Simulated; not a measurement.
CaRh2Si2 at 2 levels of theory: results, times and hardware

The system is a crystal of composition CaRh2Si2. A relaxation of cell and atoms at the r²SCAN level (5 atoms, 14×14×14 k mesh) took 6.0 min, on 1 thread of an Arm Neoverse V2. Every run below took under ten minutes.

Starting cell: 5 atoms, space group I4/mmm, edges of 5.768 Å, angles of 138.6°, 138.6° and 60°, 16.64 Å³ per atom. Relaxations of cell and atoms, computed with an electronic-structure code. Settings: a 14×14×14 k mesh; no spin polarisation.

Method  Basis        Relaxed volume (Å³/atom)  Gap (eV)  Wall time  Hardware
PBE     PAW, 420 eV  16.87                     none      5.1 min    1 thread, Intel Xeon at 2.5 GHz (Skylake/Cascade Lake)
r²SCAN  PAW, 500 eV  16.60                     none      6.0 min    1 thread, Arm Neoverse V2

No ratio is drawn from the two times, since the runs differ in hardware and settings.

The r²SCAN run was launched with:
    dft run input.yaml --threads 1 --pin off --max-ram 2560MiB --backend cpu --events-out ev --progress --plain --runs-dir out

Times are wall-clock times, each measured once on a host shared with other jobs, which makes it rough. The times of the program are those of a development build of December 2026. Results belong to these settings; their convergence is not shown here.
